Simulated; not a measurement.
# GeSi2H3F at 2 levels of theory: results, times and hardware

GeSi2H3F (SMILES [F][Ge][SiH]=[SiH2]) has 7 atoms, and is taken here as neutral and with spin multiplicity 1. A run at the r²SCAN-D4/def2-SVP level (97 basis functions) finished in 2.0 s, on 1 thread of an Intel Xeon Platinum 8488C (Sapphire Rapids). Every run below took under ten seconds.

Neighbour distances: Ge–Si 2.35 Å, Ge–F 1.86 Å, Si–Si 2.22 Å, Si–H 1.46 to 1.49 Å. Single points, computed with an electronic-structure code. Each run used 1 thread of an Intel Xeon Platinum 8488C (Sapphire Rapids).
- r²SCAN-D4 (def2-SVP, 97 functions; no search from other starts): 2.0 s; energy −2756.97307 hartree, HOMO–LUMO gap 1.71 eV
- HF (STO-3G, 44 functions): 0.49 s; energy −2722.58551 hartree

No ratio is drawn from the two times, since the runs differ in settings.

The r²SCAN-D4/def2-SVP run was launched with `dft run input.yaml --threads 1 --pin off --max-ram 2610MiB --events-out events.jsonl --progress --plain --runs-dir runs`.

Times are wall-clock times, each measured once on a shared host, where other jobs can slow it. The times of the program are those of a development build of December 2026. Unless noted, its times include a search for a lower state from other starts. Results belong to these settings; their convergence is not shown here.
